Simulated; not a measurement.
# GaAlSiH3Cl: results and run times by method

GaAlSiH3Cl has 7 atoms, and is taken here as neutral and with spin multiplicity 1. A run at the r²SCAN-D4/def2-SVP level (101 basis functions) needed 6.3 s, on 1 thread of an Intel Xeon at 2.5 GHz (Skylake/Cascade Lake). Every run below took under ten seconds.

Neighbour distances include: Ga–Si 2.64 Å, Al–Cl 2.03 Å, Al–Si 2.42 Å, Si–H 1.56 Å. No bond of normal length joins GaAlSiH2Cl and H, which come within 2.00 Å. Single points, run with an electronic-structure code. Hardware for each run: 1 thread of an Intel Xeon at 2.5 GHz (Skylake/Cascade Lake).

| Method | Basis | Energy (hartree) | HOMO–LUMO gap (eV) | Wall time | Notes |
| --- | --- | --- | --- | --- | --- |
| r²SCAN-D4 | def2-SVP (101 functions) | −2918.12037 | 1.43 | 6.3 s | no search from other starts |
| HF | STO-3G (48 functions) | −2881.70631 | – | 4.2 s |  |

No cost ratio is given, since the runs differ in settings.

The r²SCAN-D4/def2-SVP run was launched with `dft run input.yaml --threads 1 --pin off --max-ram 2610MiB --events-out events.jsonl --progress --plain --runs-dir runs`.

Times are wall-clock times, each measured once on a host shared with other jobs, which makes it rough. The times of the program are those of a development build of December 2026. Unless noted, its times include a search for a lower state from other starts. Results belong to these settings; their convergence is not shown here.
